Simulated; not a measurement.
# InBNH5SO: results and run times by method

InBNH5SO (SMILES [NH2][In]([OH])[BH]S) has 10 atoms, and is taken here as neutral and with spin multiplicity 1. A run at the CCSD(T)/def2-TZVPP level (255 basis functions) took 3.8 min, on 4 threads of an AMD EPYC 7R13 (Zen 3). Every run below took under five minutes.

Neighbour distances include: In–O 2.00 Å, In–N 2.01 Å, In–B 2.23 Å, B–S 1.76 Å. Single points, run with an electronic-structure code. Settings: core potential. Each run used 4 threads of an AMD EPYC 7R13 (Zen 3).

| Method | Basis | Energy (hartree) | Correlation energy (hartree) | HOMO–LUMO gap (eV) | Dipole (D) | Wall time | Notes |
| --- | --- | --- | --- | --- | --- | --- | --- |
| LDA | def2-TZVPP (255 functions) | −743.30446 | – | 2.60 | – | 1.3 s |  |
| revPBE-D4 | def2-TZVPP (255 functions) | −746.23268 | – | 2.67 | – | 2.2 s |  |
| B97M-V | def2-TZVPP (255 functions) | −746.15899 | – | 3.18 | – | 8.5 s |  |
| r²SCAN-D4 | def2-TZVPP (255 functions) | −746.24419 | – | 3.11 | 2.14 | 5.5 s | also forces |
| HSE06-D4 | def2-TZVPP (255 functions) | −745.95026 | – | 4.03 | – | 3.7 s |  |
| PBE0-D4 | def2-TZVPP (255 functions) | −745.96749 | – | 4.81 | – | 3.4 s |  |
| r²SCANh-D4 | def2-TZVPP (255 functions) | −746.21863 | – | 3.91 | – | 6.0 s |  |
| PBE-QIDH | def2-TZVPP (255 functions) | −745.64987 | – | – | – | 7.0 s | 12 frozen orbitals |
| MP2 | def2-QZVPP (473 functions) | −745.06081 | −1.27726 | – | – | 23 s | 12 frozen orbitals |
| RPA@PBE | def2-TZVPP (255 functions) | −745.29829 | −1.60857 | – | – | 6.0 s | 12 frozen orbitals |
| CCSD(T) | def2-TZVPP (255 functions) | −744.86173 | −1.09872 | – | – | 3.8 min | 12 frozen orbitals |

At the same numerical settings on the same kind of machine, PBE-QIDH/def2-TZVPP took about 5.4 times as long as LDA/def2-TZVPP, RPA@PBE/def2-TZVPP about 4.6 times and CCSD(T)/def2-TZVPP about 170 times. No ratio to LDA/def2-TZVPP is drawn for r²SCAN-D4/def2-TZVPP or MP2/def2-QZVPP, since the runs differ in settings.

The CCSD(T)/def2-TZVPP run was launched with `dft run in.yaml --threads 4 --pin off --events-out ev --progress --plain --max-ram 10444MiB`.

Each time is the wall time of a single run on a shared host, where other jobs can slow it. The times of the program are those of a development build of December 2026. Unless noted, its times include a search for a lower state from other starts. The results hold for the settings shown, and need not be converged.
